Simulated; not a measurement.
# Ga31As32: results and run times by method

The system is a supercell of composition Ga31As32. A run at the HSE06 level (63 atoms, 1×1×1 shifted k mesh) finished in 4.5 min, on one NVIDIA H100 GPU and 4 threads of an AMD EPYC 7R13 (Zen 3). Every run below took under five minutes.

Cell: 63 atoms, edges of 11.320 Å, angles of 90°, 23.02 Å³ per atom. Single point with forces, populations and analysis of states, computed with an electronic-structure code. Settings: plane waves to 420 eV with PAW; a 1×1×1 shifted k mesh; spin-polarised; symmetry off. HSE06 took 4.5 min on one NVIDIA H100 GPU and 4 threads of an AMD EPYC 7R13 (Zen 3). Result: largest force 0.264 eV/Å.

At one k point in this cell, the results of HSE06 may be off.

Starting cell: 63 atoms, edges of 11.320 Å, angles of 90°, 23.02 Å³ per atom. Its atoms' positions may differ from those above. Relaxation of the atoms, run with an electronic-structure code. Further output: populations. Settings: plane waves to 420 eV with PAW; a 1×1×1 shifted k mesh; spin-polarised; symmetry off. PBEsol took 12 s on one NVIDIA H100 GPU and 11 threads of an AMD EPYC 7R13 (Zen 3). Result: gap 0.02 eV, net moment 1.00 μB.

The HSE06 run was launched with `dft run in.yaml --threads 4 --pin off --max-ram 61750MiB --runs-dir r --events-out ev --progress --plain --backend cuda --devices 0, --max-vram 37GiB`.

Each time is the wall time of a single run on a shared host, where other jobs can slow it. Other jobs may have used the GPU too. The times of the program are those of a development build of December 2026. With spin, its times can include a search for a lower state. Gaps lie between the cell's highest filled and lowest empty level on the k mesh. Some runs may not have reached the lowest state. The results hold for the settings shown, and need not be converged.
